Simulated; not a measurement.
SnNH2ClF at 11 levels of theory: results, times and hardware

SnNH2ClF (SMILES [NH2][Sn]([F])[Cl]) has 6 atoms, and is taken here as neutral and with spin multiplicity 2. A run at the CCSD(T)/def2-TZVPP level (182 basis functions) took 2.8 min, on 4 threads of an Intel Xeon at 2.8 GHz. Every run below took under five minutes.

Neighbour distances: Sn–Cl 2.34 Å, Sn–F 1.93 Å, Sn–N 2.04 Å, N–H 1.02 Å. Single points, computed with an electronic-structure code. Settings: unrestricted; core potential. Each run used 4 threads of an Intel Xeon at 2.8 GHz.

Method     Basis                       Energy (hartree)  Correlation energy (hartree)  Dipole (D)  Wall time  Notes
LDA        def2-TZVPP (182 functions)  −827.54715        –                             –           1.4 s
revPBE-D4  def2-TZVPP (182 functions)  −830.38429        –                             –           2.5 s
B97M-V     def2-TZVPP (182 functions)  −830.29356        –                             –           7.5 s
r²SCAN-D4  def2-TZVPP (182 functions)  −830.44297        –                             4.24        5.5 s      also forces
BHLYP-D4   def2-TZVPP (182 functions)  −830.32175        –                             –           3.8 s
HSE06-D4   def2-TZVPP (182 functions)  −830.14021        –                             –           3.8 s
PBE0-D4    def2-TZVPP (182 functions)  −830.15610        –                             –           3.5 s
B2PLYP     def2-TZVPP (182 functions)  −830.02411        –                             –           6.5 s      11 frozen orbitals
MP2        def2-QZVPP (326 functions)  −829.31312        −1.22727                      –           14 s       11 frozen orbitals
RPA@PBE    def2-TZVPP (182 functions)  −829.44336        −1.44981                      –           4.8 s      11 frozen orbitals
CCSD(T)    def2-TZVPP (182 functions)  −829.06638        −1.00422                      –           2.8 min    11 frozen orbitals

No ratio to LDA/def2-TZVPP is drawn for the higher levels, because of different settings or searches for a lower state.

The CCSD(T)/def2-TZVPP run was launched with:
    dft run in.yaml --threads 4 --pin off --events-out ev --progress --plain --max-ram 10444MiB

Times are wall-clock times, each measured once on a host shared with other jobs, which makes it rough. The program was a development build of December 2026, and later builds may differ in speed. Unless noted, its times include a search for a lower state from other starts. Results belong to these settings; their convergence is not shown here.
